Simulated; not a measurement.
The cost of calculations on C2H8BGa

C2H8BGa (SMILES C[B](C)[GaH2]) has 12 atoms, and is taken here as neutral and with spin multiplicity 3, which need not be its ground state. A run at the r²SCAN0/ANO-RCC-VTZP level (245 basis functions) finished in 49 s, on 4 threads of an AMD EPYC 9R14 (Zen 4).

Neighbour distances: Ga–B 2.09 Å, B–C 1.57 Å, Ga–H 1.58 Å, C–H 1.09 to 1.10 Å. Single points, computed with an electronic-structure code. Hardware for each run: 4 threads of an AMD EPYC 9R14 (Zen 4).

Method           Basis                         Energy (hartree)  Dipole (D)  Wall time  Notes
RPBE-D3(BJ)-ATM  aug-pcseg-2 (381 functions)   −2030.64143       –           90 s       unrestricted
B3LYP5           cc-pVDZ (109 functions)       −2030.38425       1.87        5.5 s      restricted open-shell; also forces
r²SCAN0          ANO-RCC-VTZP (245 functions)  −2049.54993       1.03        49 s       unrestricted; also forces

No ratio to RPBE-D3(BJ)-ATM/aug-pcseg-2 is drawn for B3LYP5/cc-pVDZ or r²SCAN0/ANO-RCC-VTZP, since the runs differ in settings.

The r²SCAN0/ANO-RCC-VTZP run was launched with:
    dft run in.yaml --threads 4 --pin off --events-out ev --progress --plain --max-ram 10444MiB

Times are wall-clock times, each measured once on a shared host, where other jobs can slow it. The times of the program are those of a development build of December 2026. Unless noted, its times include a search for a lower state from other starts. Results belong to these settings; their convergence is not shown here.
